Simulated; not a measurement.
# How long does CCSD(T) take for C3H5Si?

C3H5Si has 9 atoms, and is taken here with a charge of +1 and with spin multiplicity 1. A run at the CCSD(T)/def2-TZVPP level (205 basis functions) took 56 s, on 2 threads of an Intel Xeon Platinum 8259CL (Cascade Lake). Every run below took under a minute.

Neighbour distances: Si–C 1.77 to 2.11 Å, C–C 1.36 to 1.52 Å, Si–H 1.48 Å, C–H 1.08 to 1.09 Å. Single points, computed with an electronic-structure code. Settings: def2-TZVPP (205 functions). Each one ran with 2 threads of an Intel Xeon Platinum 8259CL (Cascade Lake).
- PBE-D4: 3.6 s; energy −406.22286 hartree
- r²SCAN-D4: 7.0 s; energy −406.42599 hartree
- B3LYP-D4: 4.4 s; energy −406.55679 hartree
- PBE0-D4: 4.4 s; energy −406.26376 hartree, HOMO–LUMO gap 6.09 eV
- ωB97M-V: 13 s; energy −406.44998 hartree
- CCSD(T) (8 frozen orbitals): 56 s; energy −405.81422 hartree, correlation energy −0.63331 hartree

On like hardware and at like settings, r²SCAN-D4 took about 2.0 times as long as PBE-D4, ωB97M-V about 3.5 times and CCSD(T) about 16 times.

The CCSD(T) run was launched with `dft run in.yaml --threads 2 --pin off --events-out ev --progress --plain --max-ram 4352MiB`.

Times are wall-clock times, each measured once on a shared host, where other jobs can slow it. The program was a development build of December 2026, and later builds may differ in speed. Unless noted, its times include a search for a lower state from other starts. Results belong to these settings; their convergence is not shown here.
